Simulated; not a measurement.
# CdGe60Si3 at 2 levels of theory: results, times and hardware

The system is a supercell of composition CdGe60Si3 with a charge of −2 per cell. A run at the r²SCAN level (64 atoms, 2×2×2 shifted k mesh) needed 1.9 min, on 8 threads of an Intel Xeon 6975P-C (Granite Rapids). Every run below took under ten minutes.

Starting cell: 64 atoms, edges of 11.351 Å, angles of 90°, 22.85 Å³ per atom. Relaxation of the atoms, computed with an electronic-structure code. Further output: field gradients. Settings: plane waves to 420 eV with PAW; a 2×2×2 shifted k mesh; no spin polarisation. PBEsol took 5.7 min on 8 threads of an Intel Xeon 6975P-C (Granite Rapids). Result: gap 0.36 eV.

Cell: 64 atoms, edges of 11.351 Å, angles of 90°, 22.85 Å³ per atom. Its atoms' positions may differ from those above. Single point with forces and field gradients, computed with an electronic-structure code. Settings: plane waves to 500 eV with PAW; a 2×2×2 shifted k mesh; no spin polarisation. r²SCAN took 1.9 min on 8 threads of an Intel Xeon 6975P-C (Granite Rapids). Result: gap 0.67 eV, largest force 0.143 eV/Å.

The r²SCAN run was launched with `dft run input.yaml --threads 8 --pin off --max-ram 24576MiB --backend cpu --events-out ev --progress --plain --runs-dir out`.

Times are wall-clock times, each measured once on a shared host, where other jobs can slow it. The program was a development build of December 2026, and later builds may differ in speed. Gaps lie between the cell's highest filled and lowest empty level on the k mesh. Results belong to these settings; their convergence is not shown here.
